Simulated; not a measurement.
How long does PBE0 take for C7H7Cl3Ti?

C7H7Cl3Ti has 18 atoms, and is taken here as neutral and with spin multiplicity 3, which need not be its ground state. A run at the PBE0-D4/def2-TZVP level (415 basis functions) needed 3.1 min, on 4 threads of an Arm Neoverse V1.

Neighbour distances: Ti–Cl 2.22 Å, Ti–C 2.36 to 2.37 Å, C–C 1.35 to 1.46 Å, C–H 1.10 Å. Single points, computed with an electronic-structure code. Settings: def2-TZVP (415 functions); unrestricted; no search from other starts. Each one ran with 4 threads of an Arm Neoverse V1.

Method     Energy (hartree)  Wall time  Notes
PBE-D4     −2500.18791       35 s       started from an earlier run
r²SCAN-D4  −2501.03747       80 s       started from an earlier run
PBE0-D4    −2500.32661       3.1 min

No ratio to PBE-D4 is drawn for r²SCAN-D4 or PBE0-D4, because of different settings or a start from an earlier run.

The PBE0-D4 run was launched with:
    dft run in.yaml --threads 4 --pin off --events-out ev --progress --plain --max-ram 6963MiB

Times are wall-clock times, each measured once on a host shared with other jobs, which makes it rough. The program was a development build of December 2026, and later builds may differ in speed. Results belong to these settings; their convergence is not shown here.
